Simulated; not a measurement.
Timings for ZnAlSiH3O: HF and r²SCAN

ZnAlSiH3O has 7 atoms, and is taken here as neutral and with spin multiplicity 1. A run at the r²SCAN-D4/def2-SVP level (96 basis functions) needed 1.9 s, on 1 thread of an Intel Xeon 6975P-C (Granite Rapids). Every run below took under ten seconds.

Neighbour distances include: Zn–Al 2.47 Å, Al–Si 2.47 Å, Si–O 1.63 Å, Al–O 1.78 Å. Single points, run with an electronic-structure code. Each run used 1 thread of an Intel Xeon 6975P-C (Granite Rapids).

Method     Basis                    Energy (hartree)  HOMO–LUMO gap (eV)  Wall time  Notes
r²SCAN-D4  def2-SVP (96 functions)  −2387.74065       2.79                1.9 s      no search from other starts
HF         STO-3G (44 functions)    −2357.42179       –                   0.94 s

No ratio is drawn from the two times, since the runs differ in settings.

The r²SCAN-D4/def2-SVP run was launched with:
    dft run input.yaml --threads 1 --pin off --max-ram 2610MiB --events-out events.jsonl --progress --plain --runs-dir runs

Each time is the wall time of a single run on a shared host, where other jobs can slow it. The program was a development build of December 2026, and later builds may differ in speed. Unless noted, its times include a search for a lower state from other starts. The results hold for the settings shown, and need not be converged.
